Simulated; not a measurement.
# What PBE and r²SCAN cost for YbF2

The system is a crystal of composition YbF2. A run at the r²SCAN level (6 atoms, 12×12×6 k mesh) needed 98 s, on 1 thread of an Arm Neoverse V1. Every run below took under five minutes.

Cell: 6 atoms, space group P6_3mc, edges of 3.893, 3.893 and 7.049 Å, angles of 90°, 90° and 120°, 15.42 Å³ per atom. Single points with forces and stress, run with an electronic-structure code. Settings: a 12×12×6 k mesh; no spin polarisation. Hardware for each run: 1 thread of an Arm Neoverse V1.
- PBE (plane waves to 420 eV with PAW; also bands on a path, DOS, Bader charges and populations): 3.0 min; no gap, pressure 0.0 GPa, largest force 0.010 eV/Å
- r²SCAN (plane waves to 500 eV with PAW): 98 s; no gap, pressure −3.9 GPa, largest force 0.078 eV/Å

No ratio is drawn from the two times, since the runs differ in settings.

The r²SCAN run was launched with `dft run input.yaml --threads 1 --pin off --max-ram 2560MiB --backend cpu --events-out ev --progress --plain --runs-dir out`.

Each time is the wall time of a single run on a shared host, where other jobs can slow it. The times of the program are those of a development build of December 2026. Results belong to these settings; their convergence is not shown here.
